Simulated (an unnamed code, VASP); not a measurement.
# How long does r²SCAN take for BaH2?

The system is a crystal of composition BaH2. A run at the r²SCAN level (3 atoms, 12×12×10 k mesh) needed 7.3 min in VASP, with 1 MPI rank on an Intel Xeon Platinum 8259CL (Cascade Lake).

Cell: 3 atoms, space group P-3m1, edges of 3.963, 3.963 and 3.338 Å, angles of 90°, 90° and 120°, 15.14 Å³ per atom. Single points with forces and stress, run with VASP 6.6.1. Settings: plane waves to 520 eV with PAW (Ba_sv, H); a 12×12×10 k mesh; no spin polarisation. Each run used 1 MPI rank on an Intel Xeon Platinum 8259CL (Cascade Lake).
- PBEsol: 1.7 min; no gap, pressure 1.3 GPa, largest force 0.005 eV/Å
- r²SCAN: 7.3 min; gap 0.55 eV, pressure 3.8 GPa, largest force 0.044 eV/Å

No ratio is drawn from the two times, since the runs differ in settings. r²SCAN gives a gap of 0.55 eV where PBEsol gives none. The time of r²SCAN includes a first step with PBE, which took 88 s.

Starting cell: 3 atoms, space group P-3m1, edges of 3.965, 3.965 and 3.338 Å, angles of 90°, 90° and 120°, 15.15 Å³ per atom. Relaxation of cell and atoms, run with the unnamed code. Further output: fields on a grid. Settings: plane waves to 500 eV with PAW; an 8×8×8 k mesh; no spin polarisation; r²SCAN+rVV10. Result: relaxed volume 16.87 Å³/atom, gap 1.15 eV.

Each step of the r²SCAN run was launched with `mpirun -np 1 vasp_std > vasp.out`.

Each time is the wall time of a single run on a host shared with other jobs, which makes it rough. The unnamed code was a development build of December 2026. Gaps are read on the k mesh, which can miss the band edges. The results hold for the settings shown, and need not be converged.
